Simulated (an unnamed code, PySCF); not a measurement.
# The cost of calculations on C4H11GeN

C4H11GeN (SMILES [GeH3][NH]C1CCC1) has 17 atoms, and is taken here as neutral and with spin multiplicity 1.

Neighbour distances include: Ge–N 1.81 Å, C–N 1.44 Å, C–C 1.54 to 1.55 Å, Ge–H 1.49 to 1.51 Å. Single points, run with the unnamed code. Each one ran with 4 threads of an Arm Neoverse V2.
- r²SCAN-D4 (def2-SVP, 157 functions; no search from other starts): 2.2 s; energy −2290.20457 hartree
- HF (STO-3G, 54 functions): 0.24 s; energy −2261.53898 hartree

No cost ratio is given, since the runs differ in settings.

Another geometry was used too. Neighbour distances include: Ge–N 1.81 Å, C–N 1.45 Å, C–C 1.53 to 1.54 Å, Ge–H 1.49 to 1.51 Å. TDDFT calculation with polarisability and fields on a grid, computed with PySCF 2.14.0 (with in-house routines). Settings: def2-SVPD (226 functions); density fitting; PBE0 (6 singlets and 2 triplets). Result: lowest singlet excitation 5.65 eV, HOMO–LUMO gap 6.96 eV.

The r²SCAN-D4/def2-SVP run was launched with `dft run input.yaml --threads 4 --pin off --max-ram 7830MiB --events-out events.jsonl --progress --plain --runs-dir runs`.

Each time is the wall time of a single run on a host shared with other jobs, which makes it rough. The times of the unnamed code are those of a development build of December 2026. Unless noted, its times include a search for a lower state from other starts. The results hold for the settings shown, and need not be converged.
